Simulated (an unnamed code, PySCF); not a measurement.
# What r²SCAN cost for C5H6ClNS

C5H6ClNS (SMILES CCc1cc(Cl)sn1) has 14 atoms, and is taken here as neutral and with spin multiplicity 1.

Neighbour distances include: C–Cl 1.70 Å, N–S 1.63 Å, C–S 1.73 Å, C–N 1.31 Å. Single points, run with the unnamed code. Each one ran with 4 threads of an AMD EPYC 9R45 (Zen 5).

| Method | Basis | Energy (hartree) | Wall time | Notes |
| --- | --- | --- | --- | --- |
| r²SCAN-D4 | def2-SVP (150 functions) | −1106.62313 | 0.72 s | no search from other starts |
| HF | STO-3G (54 functions) | −1091.99825 | 0.14 s |  |

No cost ratio is given, since the runs differ in settings.

Neighbour distances include: C–Cl 1.70 Å, N–S 1.63 Å, C–S 1.73 Å, C–N 1.31 Å. NMR calculation with fields on a grid, computed with PySCF 2.14.0 (with in-house routines). Settings: pcSseg-1 (180 functions); density fitting; PBE0. Result: mean C shielding 81.8 ppm, mean H shielding 28.95 ppm, HOMO–LUMO gap 6.38 eV.

The r²SCAN-D4/def2-SVP run was launched with `dft run input.yaml --threads 4 --pin off --max-ram 7830MiB --events-out events.jsonl --progress --plain --runs-dir runs`.

Each time is the wall time of a single run on a shared host, where other jobs can slow it. The times of the unnamed code are those of a development build of December 2026. Unless noted, its times include a search for a lower state from other starts. Results belong to these settings; their convergence is not shown here.
